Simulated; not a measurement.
# How long does PBE0 take for C2H5Zn?

C2H5Zn (SMILES C=[CH][ZnH2-]) has 8 atoms, and is taken here with a charge of −1 and with spin multiplicity 3, which need not be its ground state. A run at the PBE0/def2-TZVPD level (170 basis functions) took 19 s, on 2 threads of an Intel Xeon Platinum 8488C (Sapphire Rapids). Every run below took under a minute.

Neighbour distances: Zn–C 2.08 Å, C–C 1.42 Å, Zn–H 1.60 to 1.61 Å, C–H 1.09 to 1.10 Å. Single points, computed with an electronic-structure code. Settings: unrestricted. Each run used 2 threads of an Intel Xeon Platinum 8488C (Sapphire Rapids).
- r²SCAN-D4 (def2-SVPD, 114 functions; no search from other starts): 3.3 s; energy −1858.12783 hartree
- HF (STO-3G, 33 functions): 6.9 s; energy −1834.87167 hartree

No cost ratio is given, since the runs differ in settings. ⟨S²⟩ of the unrestricted determinant reaches 3.05, against 2.00 for a pure spin state.

Another geometry was used too. Neighbour distances: Zn–C 2.04 Å, C–C 1.35 Å, Zn–H 1.64 Å, C–H 1.10 to 1.11 Å. Single point, computed with an electronic-structure code. Settings: def2-TZVPD (170 functions); unrestricted. PBE0 took 19 s on 2 threads of an Intel Xeon Platinum 8488C (Sapphire Rapids). Result: energy −1858.11375 hartree.

The PBE0/def2-TZVPD run was launched with `dft run input.yaml --threads 2 --pin off --max-ram 4350MiB --events-out events.jsonl --progress --plain --runs-dir runs`.

Times are wall-clock times, each measured once on a shared host, where other jobs can slow it. The program was a development build of December 2026, and later builds may differ in speed. Unless noted, its times include a search for a lower state from other starts. Results belong to these settings; their convergence is not shown here.
